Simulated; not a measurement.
What PBE0 and B2GP-PLYP cost for GaH2S2F

GaH2S2F has 6 atoms, and is taken here with a charge of −1 and with spin multiplicity 2. A run at the B2GP-PLYP/def2-TZVPD level (204 basis functions) finished in 42 s, on 4 threads of an Arm Neoverse V2.

Neighbour distances: Ga–S 2.18 to 2.19 Å, Ga–F 1.75 Å, S–H 1.35 Å. Single point, run with an electronic-structure code. Settings: def2-TZVPD (204 functions); unrestricted; no search from other starts. PBE0 took 6.9 s on 2 threads of an Arm Neoverse V2. Result: energy −2821.85978 hartree.

Another geometry was used too. Neighbour distances: Ga–S 2.18 Å, Ga–F 1.75 Å, S–H 1.34 to 1.35 Å. Single point with forces, run with an electronic-structure code. Settings: def2-TZVPD (204 functions); unrestricted. B2GP-PLYP (20 frozen orbitals) took 42 s on 4 threads of an Arm Neoverse V2. Result: energy −2821.57043 hartree.

The B2GP-PLYP run was launched with:
    dft run in.yaml --threads 4 --pin off --events-out ev --progress --plain --max-ram 10444MiB

Each time is the wall time of a single run on a shared host, where other jobs can slow it. The program was a development build of December 2026, and later builds may differ in speed. Unless noted, its times include a search for a lower state from other starts. The results hold for the settings shown, and need not be converged.
